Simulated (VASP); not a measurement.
# LiAlTe2 at 2 levels of theory: results, times and hardware

The system is a crystal of composition LiAlTe2. A relaxation of cell and atoms at the HSE06 level (4 atoms, 4×4×2 k mesh) took 69 min in VASP, with 1 MPI rank on an Intel Xeon Platinum 8488C (Sapphire Rapids).

Starting cell: 4 atoms, space group P-4m2, edges of 4.263, 4.263 and 6.556 Å, angles of 90°, 29.78 Å³ per atom. Relaxation of cell and atoms, computed with VASP 6.6.1. Settings: plane waves to 750 eV with PAW (Al, Li_sv, Te); a 4×4×2 k mesh; no spin polarisation. HSE06 took 69 min with 1 MPI rank on an Intel Xeon Platinum 8488C (Sapphire Rapids). Result: relaxed volume 29.53 Å³/atom, gap 2.31 eV.

The time of HSE06 includes a first relaxation with PBE, which took 1.9 min. A busy host probably lengthened the run of HSE06.

Starting cell: 4 atoms, space group P-4m2, edges of 4.291, 4.291 and 6.571 Å, angles of 90°, 30.25 Å³ per atom. Relaxation of cell and atoms, run with VASP 6.6.1. Settings: plane waves to 750 eV with PAW (Al, Li_sv, Te); a 6×6×4 k mesh; no spin polarisation. PBEsol took 3.7 min with 1 MPI rank on an AMD EPYC 7R13 (Zen 3). Result: relaxed volume 29.18 Å³/atom, gap 1.53 eV.

Each step of the HSE06 run was launched with `mpirun -np 1 vasp_std > vasp.out`.

Each time is the wall time of a single run on a host shared with other jobs, which makes it rough. Gaps are read on the k mesh, which can miss the band edges. Results belong to these settings; their convergence is not shown here.
